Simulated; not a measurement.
# How long does CCSD(T) take for C2H9InSn?

C2H9InSn (SMILES C[CH]([InH2])[SnH3]) has 13 atoms, and is taken here as neutral and with spin multiplicity 1. A run at the CCSD(T)/def2-SVP level (125 basis functions) finished in 5.5 s, on 4 threads of an AMD EPYC 9R45 (Zen 5).

Neighbour distances include: Sn–C 2.16 Å, In–C 2.16 Å, C–C 1.53 Å, Sn–H 1.71 to 1.72 Å. Single points, run with an electronic-structure code. Settings: core potential. Hardware for each run: 4 threads of an AMD EPYC 9R45 (Zen 5).

| Method | Basis | Energy (hartree) | Correlation energy (hartree) | HOMO–LUMO gap (eV) | Dipole (D) | Wall time | Notes |
| --- | --- | --- | --- | --- | --- | --- | --- |
| BLYP-D4 | def2-TZVPP (288 functions) | −485.88314 | – | 3.44 | – | 1.1 s |  |
| revPBE-D4 | def2-TZVPP (288 functions) | −486.12198 | – | 3.60 | – | 1.1 s |  |
| B97M-V | def2-TZVPP (288 functions) | −486.04045 | – | 3.75 | – | 4.3 s |  |
| r²SCAN-D4 | def2-TZVPP (288 functions) | −486.12514 | – | 3.98 | 1.14 | 2.2 s | also forces |
| HSE06-D4 | def2-TZVPP (288 functions) | −485.92508 | – | 4.55 | – | 1.8 s |  |
| PBE0-D4 | def2-TZVPP (288 functions) | −485.93474 | – | 5.29 | – | 1.6 s |  |
| ωB97X-V | def2-TZVPP (288 functions) | −485.96794 | – | 9.22 | – | 4.0 s |  |
| B2PLYP | def2-TZVPP (288 functions) | −485.51374 | – | – | – | 3.1 s | 10 frozen orbitals |
| MP2 | def2-TZVPP (288 functions) | −484.49259 | −0.99816 | – | – | 2.3 s | 10 frozen orbitals |
| RPA@PBE | def2-TZVPP (288 functions) | −484.99519 | −1.56539 | – | – | 3.4 s | 10 frozen orbitals |
| CCSD(T) | def2-SVP (125 functions) | −483.98147 | −0.59134 | – | – | 5.5 s | 10 frozen orbitals |

With matching settings and hardware, B2PLYP/def2-TZVPP took about 2.7 times as long as BLYP-D4/def2-TZVPP, MP2/def2-TZVPP about 2.0 times and RPA@PBE/def2-TZVPP about 3.0 times. No ratio to BLYP-D4/def2-TZVPP is drawn for r²SCAN-D4/def2-TZVPP or CCSD(T)/def2-SVP, since the runs differ in settings.

The CCSD(T)/def2-SVP run was launched with `dft run in.yaml --threads 4 --pin off --events-out ev --progress --plain --max-ram 10444MiB`.

Times are wall-clock times, each measured once on a host shared with other jobs, which makes it rough. The program was a development build of December 2026, and later builds may differ in speed. Unless noted, its times include a search for a lower state from other starts. Results belong to these settings; their convergence is not shown here.
